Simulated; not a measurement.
# What r²SCAN and CCSD(T) cost for CH5ISn2

CH5ISn2 has 9 atoms, and is taken here as neutral and with spin multiplicity 1. A run at the CCSD(T)/def2-SVP level (117 basis functions) needed 45 s, on 2 threads of an Arm Neoverse V1.

Neighbour distances include: Sn–I 2.94 to 3.05 Å, Sn–Sn 2.89 Å, Sn–C 2.19 Å, Sn–H 1.76 to 1.81 Å. Single points, computed with an electronic-structure code. Settings: core potential. Each one ran with 2 threads of an Arm Neoverse V1.

| Method | Basis | Energy (hartree) | Correlation energy (hartree) | HOMO–LUMO gap (eV) | Dipole (D) | Wall time | Notes |
| --- | --- | --- | --- | --- | --- | --- | --- |
| PBE0 | def2-TZVPD (253 functions) | −767.46807 | – | 4.53 | 2.05 | 20 s | also forces |
| MP2 | def2-TZVPP (251 functions) | −765.52699 | −1.32351 | – | – | 14 s | 13 frozen orbitals |
| CCSD(T) | def2-SVP (117 functions) | −764.67619 | −0.54274 | – | – | 45 s | 13 frozen orbitals |

No ratio to PBE0/def2-TZVPD is drawn for MP2/def2-TZVPP or CCSD(T)/def2-SVP, since the runs differ in settings.

Another geometry was used too. Neighbour distances include: Sn–I 2.75 to 3.09 Å, Sn–Sn 3.04 Å, Sn–C 2.22 Å, Sn–H 1.77 to 1.85 Å. Single point, computed with an electronic-structure code. Settings: def2-SVP (117 functions); no search from other starts; core potential. r²SCAN-D4 took 2.9 s on 2 threads of an Arm Neoverse V1. Result: energy −767.66275 hartree.

The CCSD(T)/def2-SVP run was launched with `dft run input.yaml --threads 2 --pin off --max-ram 4350MiB --events-out events.jsonl --progress --plain --runs-dir runs`.

Times are wall-clock times, each measured once on a host shared with other jobs, which makes it rough. The times of the program are those of a development build of December 2026. Unless noted, its times include a search for a lower state from other starts. The results hold for the settings shown, and need not be converged.
